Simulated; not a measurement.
Timings for C3H4Se: LDA, CCSD(T) and more

C3H4Se (SMILES C1=C[Se]C1) has 8 atoms, and is taken here as neutral and with spin multiplicity 1. A run at the CCSD(T)/def2-TZVPP level (197 basis functions) took 1.8 min, on 2 threads of an Arm Neoverse V2.

Neighbour distances: C–Se 1.91 to 1.99 Å, C–C 1.33 to 1.50 Å, C–H 1.08 to 1.09 Å. Single points, run with an electronic-structure code. Hardware for each run: 2 threads of an Arm Neoverse V2.

Method     Basis                       Energy (hartree)  Correlation energy (hartree)  HOMO–LUMO gap (eV)  Dipole (D)  Wall time  Notes
LDA        def2-TZVPP (197 functions)  −2513.76041       –                             3.43                –           1.4 s
revPBE-D4  def2-TZVPP (197 functions)  −2518.06162       –                             3.47                –           2.5 s
B97M-V     def2-TZVPP (197 functions)  −2517.83427       –                             3.96                –           11 s
r²SCAN-D4  def2-TZVPP (197 functions)  −2518.18567       –                             3.85                1.39        6.0 s      also forces
BHLYP-D4   def2-TZVPP (197 functions)  −2518.18406       –                             7.31                –           3.7 s
HSE06-D4   def2-TZVPP (197 functions)  −2517.84314       –                             4.67                –           3.8 s
PBE0-D4    def2-TZVPP (197 functions)  −2517.84722       –                             5.44                –           3.4 s
B2PLYP     def2-TZVPP (197 functions)  −2517.78205       –                             –                   –           6.5 s      12 frozen orbitals
MP2        def2-QZVPP (380 functions)  −2516.90318       −1.09160                      –                   –           25 s       12 frozen orbitals
RPA@PBE    def2-TZVPP (197 functions)  −2516.90828       −1.19617                      –                   –           7.0 s      12 frozen orbitals
CCSD(T)    def2-TZVPP (197 functions)  −2516.57576       −0.81657                      –                   –           1.8 min    12 frozen orbitals

At the same numerical settings on the same kind of machine, B2PLYP/def2-TZVPP took about 4.5 times as long as LDA/def2-TZVPP, RPA@PBE/def2-TZVPP about 4.8 times and CCSD(T)/def2-TZVPP about 74 times. No ratio to LDA/def2-TZVPP is drawn for r²SCAN-D4/def2-TZVPP or MP2/def2-QZVPP, since the runs differ in settings.

The CCSD(T)/def2-TZVPP run was launched with:
    dft run in.yaml --threads 2 --pin off --events-out ev --progress --plain --max-ram 4352MiB

Each time is the wall time of a single run on a host shared with other jobs, which makes it rough. The times of the program are those of a development build of December 2026. Unless noted, its times include a search for a lower state from other starts. The results hold for the settings shown, and need not be converged.
